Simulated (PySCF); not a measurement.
# The cost of calculations on C2O4Tb

C2O4Tb has 7 atoms, and is taken here with a charge of +1 and with spin multiplicity 1. A run at the TPSSh level (117 basis functions) took 13 s in PySCF, on 2 threads of an Intel Xeon Platinum 8488C (Sapphire Rapids), building on an earlier run. Every run below took under a minute.

Neighbour distances: Tb–O 2.00 Å, Tb–C 2.96 Å, C–O 1.18 to 1.37 Å, C–C 1.57 Å. Single points with forces, run with PySCF 2.14.0. Settings: Tb lcecp-1-SVP with ECP54, O def2-SVP, C def2-SVP (117 functions); density fitting; 8 f electrons in the core, outside the multiplicity; started from an earlier run. Hardware for each run: 2 threads of an Intel Xeon Platinum 8488C (Sapphire Rapids).

| Method | Energy (hartree) | HOMO–LUMO gap (eV) | Wall time |
| --- | --- | --- | --- |
| r²SCAN | −413.00294 | 2.71 | 15 s |
| TPSSh | −413.16780 | 3.02 | 13 s |

No ratio is drawn from the two times, because of a start from an earlier run.

The TPSSh run was launched with `OMP_NUM_THREADS=2 python run.py`.

Each time is the wall time of a single run on a host shared with other jobs, which makes it rough. Results belong to these settings; their convergence is not shown here.
